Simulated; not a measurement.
The cost of calculations on SiHSO

SiHSO (SMILES O[Si]#[S+]) has 4 atoms, and is taken here with a charge of +1 and with spin multiplicity 3, which need not be its ground state. A run at the PBE0/def2-TZVPD level (138 basis functions) finished in 8.7 s, on 1 thread of an Intel Xeon 6975P-C (Granite Rapids). Every run below took under ten seconds.

Neighbour distances: Si–S 1.89 Å, Si–O 1.55 Å, O–H 0.97 Å. Single point, run with an electronic-structure code. Settings: def2-TZVPD (138 functions); unrestricted. PBE0 took 8.7 s on 1 thread of an Intel Xeon 6975P-C (Granite Rapids). Result: energy −762.83306 hartree.

Another geometry was used too. Neighbour distances: Si–S 1.95 Å, Si–O 1.53 Å, O–H 0.96 Å. Single point, computed with an electronic-structure code. Settings: def2-SVP (55 functions); unrestricted; no search from other starts. r²SCAN-D4 took 1.7 s on 1 thread of an Intel Xeon 6975P-C (Granite Rapids). Result: energy −762.75574 hartree.

The PBE0/def2-TZVPD run was launched with:
    dft run input.yaml --threads 1 --pin off --max-ram 2610MiB --events-out events.jsonl --progress --plain --runs-dir runs

Times are wall-clock times, each measured once on a host shared with other jobs, which makes it rough. The times of the program are those of a development build of December 2026. Unless noted, its times include a search for a lower state from other starts. Results belong to these settings; their convergence is not shown here.
